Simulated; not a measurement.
C5H10O: results and run times by method

C5H10O has 16 atoms, and is taken here with a charge of −1 and with spin multiplicity 2. A run at the B2GP-PLYP/def2-TZVPD level (315 basis functions) finished in 18 s, on one NVIDIA H100 GPU and 2 threads of an AMD EPYC 7R13 (Zen 3).

Neighbour distances: C–O 1.42 Å, C–C 1.52 to 1.54 Å, O–H 0.96 Å, C–H 1.09 to 1.10 Å. Single point, computed with an electronic-structure code. Settings: 6-31G (74 functions); unrestricted. RPA@PBE (6 frozen orbitals) took 5.4 s on 1 thread of an Intel Xeon 6975P-C (Granite Rapids). Result: energy −270.64812 hartree, correlation energy −0.96488 hartree.

Neighbour distances: C–O 1.42 Å, C–C 1.52 to 1.54 Å, O–H 0.96 Å, C–H 1.09 to 1.10 Å. Single point, computed with an electronic-structure code. Settings: def2-TZVPD (315 functions); unrestricted. B2GP-PLYP (6 frozen orbitals) took 18 s on one NVIDIA H100 GPU and 2 threads of an AMD EPYC 7R13 (Zen 3). Result: energy −271.53255 hartree.

The B2GP-PLYP/def2-TZVPD run was launched with:
    dft run in.yaml --threads 2 --pin off --events-out ev --progress --plain --max-ram 32768MiB --backend cuda --devices 0, --max-vram 18GiB

Each time is the wall time of a single run on a host shared with other jobs, which makes it rough. Other jobs may have used the GPU too. The times of the program are those of a development build of December 2026. Unless noted, its times include a search for a lower state from other starts. The results hold for the settings shown, and need not be converged.
